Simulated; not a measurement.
# SnC63: results and run times by method

The system is a supercell of composition SnC63. A run at the HSE06 level (64 atoms, 1×1×1 shifted k mesh) finished in 17 s, on one NVIDIA H100 GPU and 2 threads of an AMD EPYC 7R13 (Zen 3). Every run below took under a minute.

Cell: 64 atoms, edges of 7.108 Å, angles of 90°, 5.61 Å³ per atom. Single points with forces, populations and analysis of states, computed with an electronic-structure code. Settings: a 1×1×1 shifted k mesh; no spin polarisation; symmetry off. Hardware for each run: one NVIDIA H100 GPU and 2 threads of an AMD EPYC 7R13 (Zen 3).

| Method | Basis | Gap (eV) | Largest force (eV/Å) | Wall time |
| --- | --- | --- | --- | --- |
| r²SCAN | PAW, 500 eV | 4.95 | 0.350 | 6.7 s |
| HSE06 | PAW, 420 eV | – | 0.275 | 17 s |

No cost ratio is given, since the runs differ in settings. At one k point in this cell, the results of HSE06 may be off.

The HSE06 run was launched with `dft run in.yaml --threads 2 --pin off --max-ram 20900MiB --runs-dir r --events-out ev --progress --plain --backend cuda --devices 0, --max-vram 18GiB`.

Times are wall-clock times, each measured once on a host shared with other jobs, which makes it rough. Other jobs may have used the GPU too. The times of the program are those of a development build of December 2026. Gaps lie between the cell's highest filled and lowest empty level on the k mesh. The 1×1×1 mesh is coarse, and a denser one would cost more. Results belong to these settings; their convergence is not shown here.
